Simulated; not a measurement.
What PBE and HSE06 cost for LiZn36O36

The system is a supercell of composition LiZn36O36 with a charge of +1 per cell. A run at the HSE06 level (73 atoms, 1×1×1 k mesh) finished in 5.6 min, on 8 threads of an Intel Xeon at 2.5 GHz (Skylake/Cascade Lake).

Cell: 73 atoms, edges of 9.840, 9.840 and 10.588 Å, angles of 90°, 90° and 120°, 12.16 Å³ per atom. Single points with forces, computed with an electronic-structure code. Settings: no spin polarisation. Each one ran with 8 threads of an Intel Xeon at 2.5 GHz (Skylake/Cascade Lake).

Method  Basis                         k mesh         Gap (eV)  Largest force (eV/Å)  Wall time
PBE     PAW (an earlier set), 420 eV  1×1×1 shifted  2.31      0.085                 25 s
r²SCAN  PAW (an earlier set), 500 eV  1×1×1          1.14      0.053                 27 s
HSE06   PAW (an earlier set), 420 eV  1×1×1          2.46      0.086                 5.6 min

No ratio to PBE is drawn for r²SCAN or HSE06, since the runs differ in settings.

The HSE06 run was launched with:
    dft run input.yaml --threads 8 --pin off --max-ram 19783MiB --backend cpu --events-out ev --progress --plain --runs-dir out

Each time is the wall time of a single run on a shared host, where other jobs can slow it. The program was a development build of December 2026, and later builds may differ in speed. Gaps lie between the cell's highest filled and lowest empty level on the k mesh. The 1×1×1 mesh is coarse, and a denser one would cost more. Results belong to these settings; their convergence is not shown here.
